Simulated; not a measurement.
# Timings for TiNi2Cu: PBE and r²SCAN

The system is a crystal of composition TiNi2Cu. A run at the r²SCAN level (8 atoms, 10×8×8 k mesh) finished in 1.7 min, on 4 threads of an Intel Xeon Platinum 8375C (Ice Lake). Every run below took under five minutes.

Cell: 8 atoms, space group Pmmn, edges of 4.237, 5.189 and 4.436 Å, angles of 90°, 12.19 Å³ per atom. Single points with forces, stress, bands on a path, DOS, Bader charges, populations and fields on a grid, run with an electronic-structure code. Settings: a 10×8×8 k mesh; no spin polarisation. Hardware for each run: 4 threads of an Intel Xeon Platinum 8375C (Ice Lake).

| Method | Basis | Gap (eV) | Pressure (GPa) | Largest force (eV/Å) | Wall time |
| --- | --- | --- | --- | --- | --- |
| PBE | PAW, 420 eV | none | 0.0 | 0.000 | 72 s |
| r²SCAN | PAW, 500 eV | none | −5.9 | 0.073 | 1.7 min |

No ratio is drawn from the two times, since the runs differ in settings.

The r²SCAN run was launched with `dft run input.yaml --threads 4 --pin off --max-ram 8192MiB --backend cpu --events-out ev --progress --plain --runs-dir out`.

Each time is the wall time of a single run on a host shared with other jobs, which makes it rough. The times of the program are those of a development build of December 2026. The results hold for the settings shown, and need not be converged.
